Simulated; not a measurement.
# The cost of calculations on CH7AlOSi2

CH7AlOSi2 (SMILES [CH2]1O[SiH2][SiH2][AlH]1) has 12 atoms, and is taken here as neutral and with spin multiplicity 1. A run at the CCSD(T)/def2-TZVPP level (286 basis functions) took 3.5 min, on 4 threads of an Intel Xeon Platinum 8175M (Skylake). Every run below took under five minutes.

Neighbour distances include: Si–Si 2.35 Å, Al–Si 2.44 Å, Si–O 1.66 Å, Al–C 1.99 Å. Single points, run with an electronic-structure code. Each one ran with 4 threads of an Intel Xeon Platinum 8175M (Skylake).

| Method | Basis | Energy (hartree) | Correlation energy (hartree) | HOMO–LUMO gap (eV) | Dipole (D) | Wall time | Notes |
| --- | --- | --- | --- | --- | --- | --- | --- |
| LDA | def2-TZVPP (286 functions) | −934.72385 | – | 2.61 | – | 3.0 s |  |
| revPBE-D4 | def2-TZVPP (286 functions) | −938.85133 | – | 2.75 | – | 3.4 s |  |
| B97M-V | def2-TZVPP (286 functions) | −938.80996 | – | 3.04 | – | 15 s |  |
| r²SCAN-D4 | def2-TZVPP (286 functions) | −938.89321 | – | 3.12 | 1.28 | 9.0 s | also forces |
| HSE06-D4 | def2-TZVPP (286 functions) | −938.52794 | – | 3.78 | – | 8.0 s |  |
| LC-ωPBE | def2-TZVPP (286 functions) | −938.69619 | – | 9.06 | – | 6.5 s |  |
| PBE0-D4 | def2-TZVPP (286 functions) | −938.55389 | – | 4.54 | – | 7.5 s |  |
| B2PLYP | def2-TZVPP (286 functions) | −938.58250 | – | – | – | 14 s | 17 frozen orbitals |
| MP2 | def2-QZVPP (534 functions) | −937.47567 | −0.77665 | – | – | 44 s | 17 frozen orbitals |
| RPA@PBE | def2-TZVPP (286 functions) | −937.87222 | −1.27675 | – | – | 9.0 s | 17 frozen orbitals |
| CCSD(T) | def2-TZVPP (286 functions) | −937.48182 | −0.81299 | – | – | 3.5 min | 17 frozen orbitals |

On like hardware and at like settings, B2PLYP/def2-TZVPP took about 4.6 times as long as LDA/def2-TZVPP, RPA@PBE/def2-TZVPP about 3.0 times and CCSD(T)/def2-TZVPP about 72 times. No ratio to LDA/def2-TZVPP is drawn for r²SCAN-D4/def2-TZVPP or MP2/def2-QZVPP, since the runs differ in settings.

The CCSD(T)/def2-TZVPP run was launched with `dft run in.yaml --threads 4 --pin off --events-out ev --progress --plain --max-ram 10444MiB`.

Times are wall-clock times, each measured once on a shared host, where other jobs can slow it. The times of the program are those of a development build of December 2026. Unless noted, its times include a search for a lower state from other starts. The results hold for the settings shown, and need not be converged.
